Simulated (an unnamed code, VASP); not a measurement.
# The cost of calculations on SrAl2O5

The system is a crystal of composition SrAl2O5. A run at the r²SCAN level (8 atoms, 8×8×8 k mesh) finished in 42 s in the unnamed code, on 1 thread of an Intel Xeon 6975P-C (Granite Rapids).

Starting cell: 8 atoms, space group C2, edges of 5.680, 5.680 and 4.490 Å, angles of 112.5°, 112.5° and 51.3°, 12.80 Å³ per atom. Relaxation of cell and atoms, computed with VASP 6.6.1. Settings: plane waves to 600 eV with PAW (Al, O, Sr_sv); an 8×8×8 k mesh; no spin polarisation; PBE. Result: relaxed volume 12.78 Å³/atom, no gap.

Another cell: 8 atoms, space group Imm2, edges of 5.714, 5.714 and 4.441 Å, angles of 112.8°, 112.8° and 51.4°, 12.79 Å³ per atom. Single point with forces and stress, computed with the unnamed code. Settings: plane waves to 500 eV with PAW; an 8×8×8 k mesh; no spin polarisation. r²SCAN took 42 s on 1 thread of an Intel Xeon 6975P-C (Granite Rapids). Result: no gap, pressure −4.1 GPa, largest force 0.165 eV/Å.

The r²SCAN run was launched with `dft run input.yaml --threads 1 --pin off --max-ram 2560MiB --backend cpu --events-out ev --progress --plain --runs-dir out`.

Each time is the wall time of a single run on a host shared with other jobs, which makes it rough. The unnamed code was a development build of December 2026, and later builds may differ in speed. The results hold for the settings shown, and need not be converged.
